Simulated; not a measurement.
ReO3F: results and run times by method

ReO3F has 5 atoms, and is taken here with a charge of +1 and with spin multiplicity 2. A run at the CCSD(T)/def2-TZVPP level (180 basis functions) needed 25 s, on one NVIDIA H100 GPU and 2 threads of an AMD EPYC 7R13 (Zen 3). Every run below took under five minutes.

Neighbour distances: Re–F 1.84 Å, Re–O 1.69 Å. Single points, run with an electronic-structure code. Settings: unrestricted; core potential.

Method     Basis                       Energy (hartree)  Correlation energy (hartree)  Wall time  Hardware                                            Notes
PBE-D4     def2-TZVPP (180 functions)  −403.44074        –                             35 s       2 threads, AMD EPYC 7R13 (Zen 3)
r²SCAN-D4  def2-TZVPP (180 functions)  −403.58536        –                             75 s       2 threads, AMD EPYC 7R13 (Zen 3)
B3LYP-D4   def2-TZVPP (180 functions)  −403.68281        –                             27 s       2 threads, AMD EPYC 7R13 (Zen 3)
PBE0-D4    def2-TZVPP (180 functions)  −403.30983        –                             61 s       2 threads, AMD EPYC 7R13 (Zen 3)
ωB97M-V    def2-TZVPP (180 functions)  −403.45818        –                             85 s       2 threads, AMD EPYC 7R13 (Zen 3)
B2PLYP     def2-TZVPP (180 functions)  −403.35551        –                             49 s       2 threads, AMD EPYC 7R13 (Zen 3)                    4 frozen orbitals
MP2        def2-QZVPP (316 functions)  −402.96868        −1.61049                      39 s       1 × NVIDIA H100 + 2 threads, AMD EPYC 7R13 (Zen 3)  4 frozen orbitals
CCSD(T)    def2-TZVPP (180 functions)  −402.85376        −1.51250                      25 s       1 × NVIDIA H100 + 2 threads, AMD EPYC 7R13 (Zen 3)  4 frozen orbitals

No ratio to PBE-D4/def2-TZVPP is drawn for the higher levels, because of different hardware or settings or searches for a lower state. ⟨S²⟩ of the unrestricted determinant reaches 1.22, against 0.75 for a pure spin state. The T1 diagnostic reaches 0.046, so coupled cluster is less dependable here than usual. A busy host probably lengthened the run of CCSD(T)/def2-TZVPP.

The CCSD(T)/def2-TZVPP run was launched with:
    dft run in.yaml --threads 2 --pin off --events-out ev --progress --plain --max-ram 32768MiB --backend cuda --devices 0, --max-vram 18GiB

Times are wall-clock times, each measured once on a host shared with other jobs, which makes it rough. Other jobs may have used the GPU too. The program was a development build of December 2026, and later builds may differ in speed. Unless noted, its times include a search for a lower state from other starts. Results belong to these settings; their convergence is not shown here.
